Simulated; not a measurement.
# C3H8GeSi at 3 levels of theory: results, times and hardware

C3H8GeSi (SMILES C#C[SiH](C)[GeH3]) has 13 atoms, and is taken here as neutral and with spin multiplicity 1. A run at the CCSD(T)/def2-SVP level (132 basis functions) finished in 17 s, on 2 threads of an Intel Xeon Platinum 8488C (Sapphire Rapids). Every run below took under a minute.

Neighbour distances include: Ge–Si 2.38 Å, Si–C 1.84 to 1.88 Å, C–C 1.22 Å, Ge–H 1.54 Å. Single points, run with an electronic-structure code. Hardware for each run: 2 threads of an Intel Xeon Platinum 8488C (Sapphire Rapids).
- MP2 (def2-TZVPP, 295 functions; 17 frozen orbitals): 9.3 s; energy −2483.43875 hartree, correlation energy −0.86729 hartree
- CCSD(T) (def2-SVP, 132 functions; 17 frozen orbitals): 17 s; energy −2482.88122 hartree, correlation energy −0.80891 hartree

No cost ratio is given, since the runs differ in settings.

Another geometry was used too. Neighbour distances include: Ge–Si 2.35 Å, Si–C 1.85 to 1.90 Å, C–C 1.20 Å, Ge–H 1.50 Å. Single point, computed with an electronic-structure code. Settings: def2-SVP (132 functions); no search from other starts. r²SCAN-D4 took 1.6 s on 2 threads of an Intel Xeon Platinum 8488C (Sapphire Rapids). Result: energy −2485.02190 hartree, HOMO–LUMO gap 6.13 eV.

The CCSD(T)/def2-SVP run was launched with `dft run input.yaml --threads 2 --pin off --max-ram 5220MiB --events-out events.jsonl --progress --plain --runs-dir runs`.

Times are wall-clock times, each measured once on a shared host, where other jobs can slow it. The program was a development build of December 2026, and later builds may differ in speed. Unless noted, its times include a search for a lower state from other starts. Results belong to these settings; their convergence is not shown here.
